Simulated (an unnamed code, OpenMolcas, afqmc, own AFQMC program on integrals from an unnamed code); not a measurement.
# Timings for AlOCl: PBE, AFQMC/CISD and more

AlOCl has 3 atoms, and is taken here with a charge of +1 and with spin multiplicity 2. A run at the AFQMC/CISD/def2-TZVP level (105 basis functions) finished in afqmc, on one NVIDIA H100 GPU and 2 threads of an AMD EPYC 7R13 (Zen 3), building on an earlier run.

Neighbour distances: Al–Cl 2.01 Å, Al–O 1.57 Å. Single points, run with the unnamed code. Settings: STO-3G (23 functions); unrestricted. Each run used 1 thread of an Arm Neoverse V2.

| Method | Energy (hartree) | Correlation energy (hartree) | Wall time | Notes |
| --- | --- | --- | --- | --- |
| PBE | −768.21672 | – | 28 s |  |
| revPBE | −768.48744 | – | 30 s |  |
| r²SCAN | −768.59069 | – | 37 s |  |
| HF | −767.28942 | – | 0.38 s |  |
| B3LYP | −768.63619 | – | 22 s |  |
| HSE06 | −768.31766 | – | 13 s |  |
| PBE0 | −768.33287 | – | 29 s |  |
| B2PLYP | −768.27922 | – | 29 s | 11 frozen orbitals |
| MP2 | −767.33833 | −0.04891 | 0.40 s | 11 frozen orbitals |
| RPA@PBE | −767.40645 | −0.16810 | 49 s | 11 frozen orbitals |
| CCSD(T) | −767.35594 | −0.06651 | 0.60 s | 11 frozen orbitals |
| CCSDT | −767.35700 | −0.06758 | 1.3 s | 11 frozen orbitals |
| CCSDT(Q) | −767.35727 | −0.06785 | 2.9 s | 11 frozen orbitals |
| CCSDTQ | −767.35707 | −0.06765 | 87 s | 11 frozen orbitals |
| full CI | −767.35701 | – | 2.9 s | 11 frozen orbitals |

No ratio to PBE is drawn for the higher levels, because of different settings or searches for a lower state. CCSDTQ lies 1.13 millihartree below CCSD(T).

Another geometry was used too. Neighbour distances: Al–Cl 2.07 Å, Al–O 1.60 Å. The geometry need not be a minimum. Single point, computed with afqmc (an in-house AFQMC program). Settings: def2-TZVP (105 functions); unrestricted; 15 correlated electrons; integrals made beforehand. AFQMC/CISD (phaseless, with the CISD trial state; statistical error 0.19 millihartree) result: energy −776.53666 hartree.

Neighbour distances: Al–Cl 2.01 Å, Al–O 1.57 Å. Single points, computed with OpenMolcas 26.06. Settings: STO-3G (23 functions); unrestricted. Each run used 1 thread of an Intel Xeon Platinum 8488C (Sapphire Rapids).

| Method | Energy (hartree) |
| --- | --- |
| PBE | −768.21672 |
| r²SCAN | −768.59066 |
| HF | −767.28942 |
| PBE0 | −768.33287 |

Another geometry was used too. Neighbour distances: Al–Cl 2.10 Å, Al–O 1.75 Å. Single points, computed with the unnamed code. Settings: unrestricted.

| Method | Basis | Energy (hartree) | Correlation energy (hartree) | Wall time | Hardware | Notes |
| --- | --- | --- | --- | --- | --- | --- |
| PBE | cc-pVDZ (50 functions) | −777.11116 | – | 15 s | 1 thread, Intel Xeon at 2.5 GHz |  |
| CCSD(T) | def2-TZVPP (115 functions) | −776.51326 | −0.46989 | 39 s | 1 × NVIDIA H100 + 2 threads, AMD EPYC 7R13 (Zen 3) | 11 frozen orbitals |

No ratio is drawn from the two times, since the runs differ in hardware and settings.

The AFQMC/CISD/def2-TZVP run was launched with `afqmc ham --method phaseless --trial cisd --walkers 1100 --populations 20 --least-time 60 --time-step 0.005 --steps-per-block 50 --equilibration-blocks 28 --max-blocks 4000 --target-error 0.00023 --factor-cut 1e-05 --start spin_pure --seed 1754 --release-times 0.24,0.51,0.99,1.5 --release-step 0.03 --release-every 4 --taylor-order 6`.

Each time is the wall time of a single run on a host shared with other jobs, which makes it rough. Other jobs may have used the GPU too. The unnamed code was a development build of December 2026, and later builds may differ in speed. Unless noted, its times include a search for a lower state from other starts. Results belong to these settings; their convergence is not shown here.
